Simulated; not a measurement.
Timings for CH4S2Se: HF and r²SCAN

CH4S2Se (SMILES SCS[SeH]) has 8 atoms, and is taken here as neutral and with spin multiplicity 1. A run at the r²SCAN-D4/def2-SVP level (102 basis functions) needed 2.1 s, on 2 threads of an Intel Xeon at 2.7 GHz. Every run below took under ten seconds.

Neighbour distances include: Se–S 2.16 Å, C–S 1.81 to 1.84 Å, Se–H 1.46 Å, S–H 1.34 Å. Single points, run with an electronic-structure code. Hardware for each run: 2 threads of an Intel Xeon at 2.7 GHz.

Method     Basis                     Energy (hartree)  Wall time  Notes
r²SCAN-D4  def2-SVP (102 functions)  −3237.79278       2.1 s      no search from other starts
HF         STO-3G (45 functions)     −3199.63689       0.45 s

No ratio is drawn from the two times, since the runs differ in settings.

The r²SCAN-D4/def2-SVP run was launched with:
    dft run input.yaml --threads 2 --pin off --max-ram 4350MiB --events-out events.jsonl --progress --plain --runs-dir runs

Times are wall-clock times, each measured once on a shared host, where other jobs can slow it. The times of the program are those of a development build of December 2026. Unless noted, its times include a search for a lower state from other starts. Results belong to these settings; their convergence is not shown here.
